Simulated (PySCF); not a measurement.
# What RPA@PBE and G₀W₀@PBE0 cost for C2H3F3

The system is C2H3F3 in a periodic box. A run at the G₀W₀@PBE0 level (8 atoms, 1×1×1 k mesh) took 28 s in PySCF, on 2 threads of an AMD EPYC 7R43 (Zen 3), building on an earlier run. Every run below took under a minute.

Cell: 8 atoms, edges of 12.000 Å, angles of 90°. Single points, computed with PySCF 2.14.0. Settings: Gaussian basis cc-pvdz (all-electron); a 1×1×1 k mesh; no spin polarisation; integrals read from an earlier run. Each run used 2 threads of an AMD EPYC 7R43 (Zen 3).
- RPA@PBE (5 frozen bands; time includes a second solve with a finite-size correction): 34 s; correlation energy −4.228 eV/atom
- G₀W₀@PBE0 (5 frozen bands): 28 s; gap 16.76 eV

No cost ratio is given, because of a start from an earlier run. The 16.76 eV of G₀W₀@PBE0 is a quasiparticle gap; its starting point has 11.52 eV.

The G₀W₀@PBE0 run was launched with `OMP_NUM_THREADS=2 python -u run.py > log`.

Each time is the wall time of a single run on a shared host, where other jobs can slow it. Gaps lie between the cell's highest filled and lowest empty level on the k mesh. The results hold for the settings shown, and need not be converged.
